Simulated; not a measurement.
Na6Zr: results and run times by method

Na6Zr has 7 atoms, and is taken here as neutral and with spin multiplicity 3, which need not be its ground state. A run at the CCSD(T)/def2-SVP level (121 basis functions) took 1.9 min, on 4 threads of an Intel Xeon 6975P-C (Granite Rapids), building on an earlier run. Every run below took under five minutes.

Neighbour distances: Na–Zr 3.35 to 3.53 Å, Na–Na 3.46 to 3.52 Å. Single points, computed with an electronic-structure code. Settings: unrestricted; no search from other starts; core potential; started from an earlier run. Hardware for each run: 4 threads of an Intel Xeon 6975P-C (Granite Rapids).

Method     Basis                      Energy (hartree)  Correlation energy (hartree)  Wall time  Notes
PBE-D4     def2-TZVP (232 functions)  −1020.08791       –                             8.0 s
r²SCAN-D4  def2-TZVP (232 functions)  −1020.58449       –                             80 s
HF         def2-TZVP (232 functions)  −1017.60805       –                             41 s
PBE0-D4    def2-TZVP (232 functions)  −1020.13905       –                             27 s
ωB97M-V    def2-TZVP (232 functions)  −1020.55311       –                             2.4 min
MP2        def2-TZVP (232 functions)  −1018.91380       −1.30568                      23 s       6 frozen orbitals
CCSD(T)    def2-SVP (121 functions)   −1017.56413       −0.32717                      1.9 min    6 frozen orbitals

No ratio to PBE-D4/def2-TZVP is drawn for the higher levels, because of different settings or a start from an earlier run. ⟨S²⟩ of the unrestricted determinant reaches 4.17, against 2.00 for a pure spin state. The T1 diagnostic reaches 0.047, so coupled cluster is less dependable here than usual.

The CCSD(T)/def2-SVP run was launched with:
    dft run in.yaml --threads 4 --pin off --events-out ev --progress --plain --max-ram 8704MiB

Times are wall-clock times, each measured once on a host shared with other jobs, which makes it rough. The times of the program are those of a development build of December 2026. The results hold for the settings shown, and need not be converged.
